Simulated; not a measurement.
# Zn6H18O6: results and run times by method

Zn6H18O6 has 30 atoms, and is taken here with a charge of +1 and with spin multiplicity 2. A run at the PBE0-D4/def2-TZVP level (582 basis functions) finished in 12 s, on one NVIDIA H100 GPU and 2 threads of an AMD EPYC 7R13 (Zen 3).

Neighbour distances: Zn–O 2.05 to 2.14 Å, Zn–H 1.56 Å, O–H 0.98 Å, H–H 0.77 Å. No bond of normal length joins Zn6H12O6, H2, H2 and H2, which come within 2.19 Å. Single points, run with an electronic-structure code. Settings: def2-TZVP (582 functions); unrestricted; no search from other starts; density fitting. Each run used one NVIDIA H100 GPU and 2 threads of an AMD EPYC 7R13 (Zen 3).
- BLYP-D4 (started from an earlier run): 12 s; energy −11139.10254 hartree
- PBE-D4 (started from an earlier run): 7.5 s; energy −11136.54919 hartree
- PBE0-D4: 12 s; energy −11136.64796 hartree

No ratio to PBE-D4 is drawn for PBE0-D4, since the runs differ in settings. A busy host probably lengthened the run of BLYP-D4.

The PBE0-D4 run was launched with `dft run in.yaml --threads 2 --pin off --events-out ev --progress --plain --max-ram 31744MiB --backend cuda --devices 0, --max-vram 18GiB`.

Times are wall-clock times, each measured once on a shared host, where other jobs can slow it. Other jobs may have used the GPU too. The times of the program are those of a development build of December 2026. Results belong to these settings; their convergence is not shown here.
